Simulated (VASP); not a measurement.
What PBE and r²SCAN cost for RbAuC2

The system is a periodic cell of composition RbAuC2. A run at the r²SCAN level (4 atoms, 6×6×6 k mesh) took 7.1 min in VASP, with 1 MPI rank on an AMD EPYC 7R13 (Zen 3). Every run below took under ten minutes.

Cell: 4 atoms, edges of 4.677, 4.677 and 5.194 Å, angles of 90.2°, 89.8° and 87.9°, 28.39 Å³ per atom. Single point with forces, stress and fields on a grid, run with VASP 6.6.1. Settings: plane waves to 520 eV with PAW (Au, C, Rb_sv); a 6×6×6 k mesh; no spin polarisation. PBE took 2.8 min with 1 MPI rank on an Intel Xeon Platinum 8259CL (Cascade Lake). Result: gap 1.66 eV, pressure −1.4 GPa, largest force 5.190 eV/Å.

The forces show that the atoms are well away from equilibrium.

Another cell: 4 atoms, space group P4/mmm, edges of 4.776, 4.776 and 5.465 Å, angles of 90°, 31.16 Å³ per atom. Single point with forces, stress and fields on a grid, run with VASP 6.6.1. Settings: plane waves to 660 eV with PAW (Au, C, Rb_sv); a 6×6×6 k mesh; no spin polarisation. r²SCAN took 7.1 min with 1 MPI rank on an AMD EPYC 7R13 (Zen 3). Result: gap 2.50 eV, pressure −6.7 GPa, largest force 2.807 eV/Å.

The forces show that the atoms are well away from equilibrium. The time of r²SCAN includes a first step with PBE, which took 1.7 min. A busy host probably lengthened the run of r²SCAN.

Each step of the r²SCAN run was launched with:
    mpirun -np 1 vasp_std > vasp.out

Each time is the wall time of a single run on a shared host, where other jobs can slow it. Gaps are read on the k mesh, which can miss the band edges. The results hold for the settings shown, and need not be converged.
